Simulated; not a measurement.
# What PBE0 and CCSD(T) cost for InGaBGeH3

InGaBGeH3 has 7 atoms, and is taken here as neutral and with spin multiplicity 1. A run at the CCSD(T)/def2-SVP level (119 basis functions) needed 29 s, on 2 threads of an Arm Neoverse V2. Every run below took under a minute.

Neighbour distances include: In–Ge 2.90 Å, Ga–Ge 2.85 Å, B–Ge 2.01 Å, Ga–B 2.48 Å. Single points, run with an electronic-structure code. Settings: core potential. Hardware for each run: 2 threads of an Arm Neoverse V2.

| Method | Basis | Energy (hartree) | Correlation energy (hartree) | HOMO–LUMO gap (eV) | Dipole (D) | Wall time | Notes |
| --- | --- | --- | --- | --- | --- | --- | --- |
| PBE0 | def2-TZVPD (228 functions) | −4218.10338 | – | 3.16 | 2.12 | 17 s | also forces |
| MP2 | def2-TZVPP (219 functions) | −4215.09693 | −0.85975 | – | – | 18 s | 23 frozen orbitals |
| CCSD(T) | def2-SVP (119 functions) | −4214.34008 | −0.64961 | – | – | 29 s | 23 frozen orbitals |

No ratio to PBE0/def2-TZVPD is drawn for MP2/def2-TZVPP or CCSD(T)/def2-SVP, since the runs differ in settings.

The CCSD(T)/def2-SVP run was launched with `dft run input.yaml --threads 2 --pin off --max-ram 4350MiB --events-out events.jsonl --progress --plain --runs-dir runs`.

Each time is the wall time of a single run on a shared host, where other jobs can slow it. The program was a development build of December 2026, and later builds may differ in speed. Unless noted, its times include a search for a lower state from other starts. Results belong to these settings; their convergence is not shown here.
